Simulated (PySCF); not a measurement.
# Timings for C5H3N3: ωB97X-D and PBE0

C5H3N3 (SMILES N#Cc1cccnn1) has 11 atoms, and is taken here as neutral and with spin multiplicity 1. A run at the PBE0/def2-SVP level (127 basis functions) finished in 10 s in PySCF, on 1 thread of an AMD EPYC. Every run below took under a minute.

Neighbour distances: N–N 1.29 Å, C–N 1.14 to 1.33 Å, C–C 1.38 to 1.42 Å, C–H 1.08 Å. NMR calculation with field gradients, computed with PySCF 2.14.0 (with in-house routines). Settings: pcSseg-1 (151 functions); density fitting; continuum solvent, dimethylsulfoxide. ωB97X-D took 37 s on 1 thread of an AMD EPYC. Result: mean C shielding 44.2 ppm, mean H shielding 22.84 ppm, HOMO–LUMO gap 8.91 eV.

The geometry is the same as above. Single point, computed with PySCF 2.14.0 (with in-house routines). Settings: def2-SVP (127 functions); density fitting; continuum solvent, dimethylsulfoxide. PBE0 took 10 s on 1 thread of an AMD EPYC. Result: energy −355.85991 hartree, HOMO–LUMO gap 5.10 eV, dipole 7.63 D.

Each time is the wall time of a single run on a host shared with other jobs, which makes it rough. Results belong to these settings; their convergence is not shown here.
